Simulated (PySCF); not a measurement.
# How long does PBE0 take for C3H7FOSi?

C3H7FOSi (SMILES FC1CCO[SiH2]1) has 13 atoms, and is taken here as neutral and with spin multiplicity 1. An NMR calculation at the PBE0/pcSseg-1 level (144 basis functions) took 14 s in PySCF, on 1 thread of an Arm Neoverse V1.

Neighbour distances include: Si–O 1.63 Å, Si–C 1.93 Å, C–F 1.39 Å, C–O 1.41 Å. NMR calculations with field gradients, run with PySCF 2.14.0 (with in-house routines). Settings: density fitting. Each one ran with 1 thread of an Arm Neoverse V1.

| Method | Basis | Mean C shielding (ppm) | Mean H shielding (ppm) | HOMO–LUMO gap (eV) | Wall time | Notes |
| --- | --- | --- | --- | --- | --- | --- |
| PW91 | MINI (41 functions) | 159.8 | 27.24 | 6.18 | 4.4 s | continuum solvent, dichloromethane |
| PBE0 | pcSseg-1 (144 functions) | 119.0 | 27.70 | 8.47 | 14 s |  |
| mPW1PW91 | pcSseg-1 (144 functions) | 117.7 | 27.64 | 8.58 | 14 s | continuum solvent, methanol |

No ratio to PW91/MINI is drawn for PBE0/pcSseg-1 or mPW1PW91/pcSseg-1, since the runs differ in settings.

Times are wall-clock times, each measured once on a host shared with other jobs, which makes it rough. Results belong to these settings; their convergence is not shown here.
